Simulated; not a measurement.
# The cost of calculations on BSi2H3O2

BSi2H3O2 (SMILES B1O[SiH]=[SiH]O1) has 8 atoms, and is taken here as neutral and with spin multiplicity 1. A run at the CCSD(T)/def2-SVP level (93 basis functions) needed 5.1 s, on 1 thread of an Intel Xeon 6975P-C (Granite Rapids). Every run below took under ten seconds.

Neighbour distances include: Si–Si 2.27 Å, Si–O 1.71 Å, B–O 1.38 Å, Si–H 1.50 Å. Single points, computed with an electronic-structure code. Each one ran with 1 thread of an Intel Xeon 6975P-C (Granite Rapids).
- PBE0 (def2-TZVPD, 230 functions; also forces): 8.4 s; energy −755.83999 hartree, HOMO–LUMO gap 3.39 eV, dipole 1.79 D
- MP2 (def2-TZVPP, 219 functions; 13 frozen orbitals): 6.0 s; energy −754.99613 hartree, correlation energy −0.78733 hartree
- CCSD(T) (def2-SVP, 93 functions; 13 frozen orbitals): 5.1 s; energy −754.47496 hartree, correlation energy −0.69172 hartree

No ratio to PBE0/def2-TZVPD is drawn for MP2/def2-TZVPP or CCSD(T)/def2-SVP, since the runs differ in settings.

Another geometry was used too. Neighbour distances include: Si–Si 2.30 Å, Si–O 1.63 to 1.70 Å, B–O 1.32 to 1.36 Å, Si–H 1.48 to 1.50 Å. Single point, computed with an electronic-structure code. Settings: def2-SVP (93 functions); no search from other starts. r²SCAN-D4 took 1.4 s on 1 thread of an Intel Xeon 6975P-C (Granite Rapids). Result: energy −755.69951 hartree, HOMO–LUMO gap 2.19 eV.

The CCSD(T)/def2-SVP run was launched with `dft run input.yaml --threads 1 --pin off --max-ram 2610MiB --events-out events.jsonl --progress --plain --runs-dir runs`.

Each time is the wall time of a single run on a host shared with other jobs, which makes it rough. The times of the program are those of a development build of December 2026. Unless noted, its times include a search for a lower state from other starts. Results belong to these settings; their convergence is not shown here.
